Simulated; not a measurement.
# Timings for C2H5AlO: r²SCAN0 and RPA@PBE0

C2H5AlO has 9 atoms, and is taken here with a charge of −1 and with spin multiplicity 2. A run at the RPA@PBE0/def2-TZVPD level (202 basis functions) took 63 s, on 2 threads of an Arm Neoverse V2. Every run below took under five minutes.

Neighbour distances include: Al–O 1.97 Å, Al–C 1.95 Å, C–O 1.44 to 1.56 Å, C–C 1.46 Å. Single point, computed with an electronic-structure code. Settings: def2-mTZVP (99 functions); unrestricted. r²SCAN0-D3(BJ)-ATM took 5.5 s on 2 threads of an Arm Neoverse V2. Result: energy −396.67695 hartree.

Another geometry was used too. Neighbour distances include: Al–O 2.06 Å, Al–C 2.04 Å, C–O 1.51 to 1.64 Å, C–C 1.54 Å. The geometry need not be a minimum. Single point, run with an electronic-structure code. Settings: def2-TZVPD (202 functions); unrestricted. RPA@PBE0 (8 frozen orbitals) took 63 s on 2 threads of an Arm Neoverse V2. Result: energy −396.33065 hartree, correlation energy −1.01415 hartree.

The RPA@PBE0/def2-TZVPD run was launched with `dft run in.yaml --threads 2 --pin off --events-out ev --progress --plain --max-ram 4352MiB`.

Each time is the wall time of a single run on a shared host, where other jobs can slow it. The program was a development build of December 2026, and later builds may differ in speed. Unless noted, its times include a search for a lower state from other starts. The results hold for the settings shown, and need not be converged.
